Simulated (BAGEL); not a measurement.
# Timings for C2H3OP: HF, B3LYP and more

C2H3OP (SMILES O=[PH]1C=C1) has 7 atoms, and is taken here as neutral and with spin multiplicity 1. A run at the B3LYP/6-311+G** level (114 basis functions) took 9.3 s in BAGEL, on 1 thread of an Arm Neoverse V2. Every run below took under a minute.

Neighbour distances include: P–O 1.46 Å, C–P 1.79 Å, C–C 1.34 Å, P–H 1.38 Å. Single points, computed with BAGEL 1.2.2. Settings: 6-311+G** (114 functions); density fitting with qzvpp-jkfit. Each run used 1 thread of an Arm Neoverse V2.

| Method | Energy (hartree) | HOMO–LUMO gap (eV) | Dipole (D) | Wall time |
| --- | --- | --- | --- | --- |
| HF | −493.04374 | 12.28 | 4.70 | 1.6 s |
| B3LYP | −494.58333 | 6.07 | 4.20 | 9.3 s |
| PBE0 | −494.25921 | 6.53 | 4.22 | 11 s |

No ratio to HF is drawn for B3LYP or PBE0, because of a very short run.

The B3LYP run was launched with `BAGEL_NUM_THREADS=1 BAGEL input.json > input.out`.

Times are wall-clock times, each measured once on a shared host, where other jobs can slow it. The results hold for the settings shown, and need not be converged.
